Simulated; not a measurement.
# Ba5O5: results and run times by method

Ba5O5 has 10 atoms, and is taken here as neutral and with spin multiplicity 3, which need not be its ground state. A run at the PBE0-D4/def2-TZVP level (355 basis functions) took 86 s, on 4 threads of an Arm Neoverse V1. Every run below took under five minutes.

Neighbour distances: Ba–Ba 3.67 to 4.49 Å, Ba–O 2.16 to 2.87 Å. Single points, run with an electronic-structure code. Settings: def2-TZVP (355 functions); unrestricted; no search from other starts; core potential. Hardware for each run: 4 threads of an Arm Neoverse V1.
- PBE-D4 (started from an earlier run): 45 s; energy −503.94691 hartree
- r²SCAN-D4 (started from an earlier run): 80 s; energy −504.08946 hartree
- PBE0-D4: 86 s; energy −503.78095 hartree

No ratio to PBE-D4 is drawn for r²SCAN-D4 or PBE0-D4, because of different settings or a start from an earlier run.

The PBE0-D4 run was launched with `dft run in.yaml --threads 4 --pin off --events-out ev --progress --plain --max-ram 4787MiB`.

Times are wall-clock times, each measured once on a shared host, where other jobs can slow it. The times of the program are those of a development build of December 2026. Results belong to these settings; their convergence is not shown here.
